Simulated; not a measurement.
# Timings for WSeCl4: PBE, CCSD(T) and more

WSeCl4 has 6 atoms, and is taken here with a charge of +1 and with spin multiplicity 2. A run at the CCSD(T)/def2-SVP level (136 basis functions) finished in 2.4 min, on 4 threads of an Arm Neoverse V2, building on an earlier run.

Neighbour distances: W–Se 2.22 Å, W–Cl 2.30 Å. Single points, run with an electronic-structure code. Settings: unrestricted; no search from other starts; core potential. Each run used 4 threads of an Arm Neoverse V2.

| Method | Basis | Energy (hartree) | Correlation energy (hartree) | Wall time | Notes |
| --- | --- | --- | --- | --- | --- |
| PBE-D4 | def2-TZVP (236 functions) | −4308.36155 | – | 23 s | started from an earlier run |
| BHLYP-D4 | def2-TZVP (236 functions) | −4309.21860 | – | 35 s | started from an earlier run |
| PBE0-D4 | def2-TZVP (236 functions) | −4308.49087 | – | 99 s |  |
| CCSD(T) | def2-SVP (136 functions) | −4304.34059 | −1.19490 | 2.4 min | 29 frozen orbitals; started from an earlier run |

No ratio to PBE-D4/def2-TZVP is drawn for BHLYP-D4/def2-TZVP, PBE0-D4/def2-TZVP or CCSD(T)/def2-SVP, because of different settings or a start from an earlier run. ⟨S²⟩ of the unrestricted determinant reaches 1.01, against 0.75 for a pure spin state.

The CCSD(T)/def2-SVP run was launched with `dft run in.yaml --threads 4 --pin off --events-out ev --progress --plain --max-ram 4787MiB`.

Times are wall-clock times, each measured once on a host shared with other jobs, which makes it rough. The program was a development build of December 2026, and later builds may differ in speed. Results belong to these settings; their convergence is not shown here.
